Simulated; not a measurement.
# Ta2Cr3Si at 3 levels of theory: results, times and hardware

The system is a crystal of composition Ta2Cr3Si. A run at the r²SCAN level (12 atoms, 12×12×6 k mesh) finished in 46 s, on 4 threads of an Intel Xeon 6975P-C (Granite Rapids). Every run below took under a minute.

Cell: 12 atoms, space group P6_3/mmc, edges of 4.860, 4.860 and 8.091 Å, angles of 90°, 90° and 120°, 13.79 Å³ per atom. Single points with forces and stress, run with an electronic-structure code. Settings: no spin polarisation. Each one ran with 4 threads of an Intel Xeon 6975P-C (Granite Rapids).
- LDA (plane waves to 420 eV with PAW; 12×12×6 mesh; also bands on a path, DOS, populations and fields on a grid): 29 s; no gap, pressure −13.0 GPa, largest force 0.105 eV/Å
- PBE (plane waves to 420 eV with PAW; 6×6×4 mesh): 2.1 s; no gap, pressure 0.0 GPa, largest force 0.012 eV/Å
- r²SCAN (plane waves to 500 eV with PAW; 12×12×6 mesh; also bands on a path, DOS, populations and fields on a grid): 46 s; no gap, pressure −4.0 GPa, largest force 0.039 eV/Å

No ratio to PBE is drawn for r²SCAN, since the runs differ in settings.

The r²SCAN run was launched with `dft run input.yaml --threads 4 --pin off --max-ram 8192MiB --backend cpu --events-out ev --progress --plain --runs-dir out`.

Each time is the wall time of a single run on a shared host, where other jobs can slow it. The program was a development build of December 2026, and later builds may differ in speed. The results hold for the settings shown, and need not be converged.
